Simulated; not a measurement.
# C2H7ClZn at 12 levels of theory: results, times and hardware

C2H7ClZn has 11 atoms, and is taken here as neutral and with spin multiplicity 1. A run at the CCSD(T)/def2-TZVPP level (266 basis functions) took 2.2 min, on 8 threads of an Arm Neoverse V1.

Neighbour distances include: Zn–Cl 2.60 Å, Zn–C 1.94 to 2.06 Å, Zn–H 1.89 Å, Cl–H 1.49 Å. The geometry comes from a search for a transition state. Single points, computed with an electronic-structure code. Hardware for each run: 8 threads of an Arm Neoverse V1.

| Method | Basis | Energy (hartree) | Correlation energy (hartree) | HOMO–LUMO gap (eV) | Wall time | Notes |
| --- | --- | --- | --- | --- | --- | --- |
| LDA | def2-TZVPP (266 functions) | −2314.89224 | – | – | 1.1 s |  |
| PBE-D4 | def2-TZVPP (266 functions) | −2319.48315 | – | – | 1.4 s |  |
| B97M-V | def2-TZVPP (266 functions) | −2319.57201 | – | – | 6.5 s |  |
| r²SCAN-D4 | def2-TZVPP (266 functions) | −2319.95708 | – | – | 3.4 s |  |
| HF | STO-3G (44 functions) | −2290.58058 | – | – | 0.40 s |  |
| B3LYP-D4 | def2-TZVPP (266 functions) | −2320.13345 | – | – | 2.3 s |  |
| PBE0-D4 | def2-TZVPP (266 functions) | −2319.55100 | – | 7.57 | 2.5 s |  |
| ωB97M-V | def2-TZVPP (266 functions) | −2319.86359 | – | – | 6.0 s |  |
| B2PLYP | def2-TZVPP (266 functions) | −2319.55192 | – | – | 3.5 s | 16 frozen orbitals |
| MP2 | def2-QZVPP (494 functions) | −2318.35505 | −1.18734 | – | 13 s | 16 frozen orbitals |
| RPA@PBE | def2-TZVPP (266 functions) | −2318.68548 | −1.64720 | – | 4.1 s | 16 frozen orbitals |
| CCSD(T) | def2-TZVPP (266 functions) | −2318.25277 | −1.14364 | – | 2.2 min | 16 frozen orbitals |

On like hardware and at like settings, B2PLYP/def2-TZVPP took about 2.4 times as long as PBE-D4/def2-TZVPP, RPA@PBE/def2-TZVPP about 2.8 times and CCSD(T)/def2-TZVPP about 91 times. No ratio to PBE-D4/def2-TZVPP is drawn for MP2/def2-QZVPP, since the runs differ in settings.

The CCSD(T)/def2-TZVPP run was launched with `dft run in.yaml --threads 8 --pin off --events-out ev --progress --plain --max-ram 19148MiB`.

Times are wall-clock times, each measured once on a shared host, where other jobs can slow it. The program was a development build of December 2026, and later builds may differ in speed. Unless noted, its times include a search for a lower state from other starts. The results hold for the settings shown, and need not be converged.
